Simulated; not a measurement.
# Timings for SiH3Se: PBE and PBE0

SiH3Se has 5 atoms, and is taken here with a charge of +1 and with spin multiplicity 1. A run at the PBE0/def2-TZVPD level (127 basis functions) finished in 23 s, on 1 thread of an Intel Xeon at 2.5 GHz (Skylake/Cascade Lake). Every run below took under a minute.

Neighbour distances: Si–Se 2.29 Å, Si–H 1.49 Å. Single point, run with an electronic-structure code. Settings: def2-TZVPD (127 functions). PBE0 took 23 s on 1 thread of an Intel Xeon at 2.5 GHz (Skylake/Cascade Lake). Result: energy −2692.04306 hartree.

Neighbour distances at the start: Si–Se 2.16 Å, Si–H 1.42 to 1.47 Å. Geometry optimisation, computed with an electronic-structure code. Settings: def2-SVP (65 functions). PBE-D4 took 17 s on 2 threads of an Arm Neoverse V1. Result: energy −2691.60030 hartree.

The PBE0/def2-TZVPD run was launched with `dft run input.yaml --threads 1 --pin off --max-ram 2610MiB --events-out events.jsonl --progress --plain --runs-dir runs`.

Times are wall-clock times, each measured once on a host shared with other jobs, which makes it rough. The program was a development build of December 2026, and later builds may differ in speed. Unless noted, its times include a search for a lower state from other starts. The results hold for the settings shown, and need not be converged.
